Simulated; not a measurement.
# The cost of calculations on CH3SiZn

CH3SiZn has 6 atoms, and is taken here as neutral and with spin multiplicity 2. A run at the r²SCAN-D4/def2-SVP level (78 basis functions) needed 2.9 s, on 1 thread of an Intel Xeon 6975P-C (Granite Rapids). Every run below took under ten seconds.

Neighbour distances: Zn–Si 2.56 Å, Zn–C 1.99 Å, Si–C 1.73 Å, Zn–H 1.54 Å. No bond of normal length joins CHSiZn, H and H, which come within 0.81 Å. Single points, run with an electronic-structure code. Settings: unrestricted. Hardware for each run: 1 thread of an Intel Xeon 6975P-C (Granite Rapids).
- r²SCAN-D4 (def2-SVP, 78 functions; no search from other starts): 2.9 s; energy −2108.15043 hartree
- HF (STO-3G, 35 functions): 5.4 s; energy −2081.95815 hartree

No cost ratio is given, since the runs differ in settings. ⟨S²⟩ of the unrestricted determinant reaches 2.29, against 0.75 for a pure spin state.

The r²SCAN-D4/def2-SVP run was launched with `dft run input.yaml --threads 1 --pin off --max-ram 2610MiB --events-out events.jsonl --progress --plain --runs-dir runs`.

Times are wall-clock times, each measured once on a host shared with other jobs, which makes it rough. The program was a development build of December 2026, and later builds may differ in speed. Unless noted, its times include a search for a lower state from other starts. The results hold for the settings shown, and need not be converged.
